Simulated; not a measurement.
# Timings for AlGe2HCl: HF and r²SCAN

AlGe2HCl (SMILES [Cl][AlH][Ge]#[Ge+]) has 5 atoms, and is taken here with a charge of +1 and with spin multiplicity 1. A run at the r²SCAN-D4/def2-SVP level (105 basis functions) needed 9.9 s, on 1 thread of an Intel Xeon at 2.5 GHz (Skylake/Cascade Lake).

Neighbour distances: Ge–Ge 2.37 Å, Al–Ge 2.58 Å, Al–Cl 1.99 Å, Al–H 1.54 Å. Single points, computed with an electronic-structure code. Each one ran with 1 thread of an Intel Xeon at 2.5 GHz (Skylake/Cascade Lake).

| Method | Basis | Energy (hartree) | HOMO–LUMO gap (eV) | Wall time | Notes |
| --- | --- | --- | --- | --- | --- |
| r²SCAN-D4 | def2-SVP (105 functions) | −4856.15504 | 0.01 | 9.9 s | no search from other starts |
| HF | STO-3G (55 functions) | −4797.50214 | – | 7.0 s |  |

No cost ratio is given, since the runs differ in settings. A busy host probably lengthened the run of HF/STO-3G.

The r²SCAN-D4/def2-SVP run was launched with `dft run input.yaml --threads 1 --pin off --max-ram 2610MiB --events-out events.jsonl --progress --plain --runs-dir runs`.

Times are wall-clock times, each measured once on a shared host, where other jobs can slow it. The times of the program are those of a development build of December 2026. Unless noted, its times include a search for a lower state from other starts. The results hold for the settings shown, and need not be converged.
